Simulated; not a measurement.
# Timings for Si4H8F: HF and r²SCAN

Si4H8F (SMILES F[Si]([SiH2+])([SiH3])[SiH3]) has 13 atoms, and is taken here with a charge of +1 and with spin multiplicity 1. A run at the r²SCAN-D4/def2-SVP level (126 basis functions) finished in 3.3 s, on 2 threads of an Arm Neoverse V2.

Neighbour distances: Si–Si 2.39 to 2.40 Å, Si–F 1.64 Å, Si–H 1.46 to 1.47 Å. Single points, run with an electronic-structure code. Each run used 2 threads of an Arm Neoverse V2.
- r²SCAN-D4 (def2-SVP, 126 functions; no search from other starts): 3.3 s; energy −1261.73163 hartree, HOMO–LUMO gap 1.79 eV
- HF (STO-3G, 49 functions): 0.26 s; energy −1244.94462 hartree

No ratio is drawn from the two times, since the runs differ in settings.

The r²SCAN-D4/def2-SVP run was launched with `dft run input.yaml --threads 2 --pin off --max-ram 4350MiB --events-out events.jsonl --progress --plain --runs-dir runs`.

Times are wall-clock times, each measured once on a host shared with other jobs, which makes it rough. The times of the program are those of a development build of December 2026. Unless noted, its times include a search for a lower state from other starts. Results belong to these settings; their convergence is not shown here.
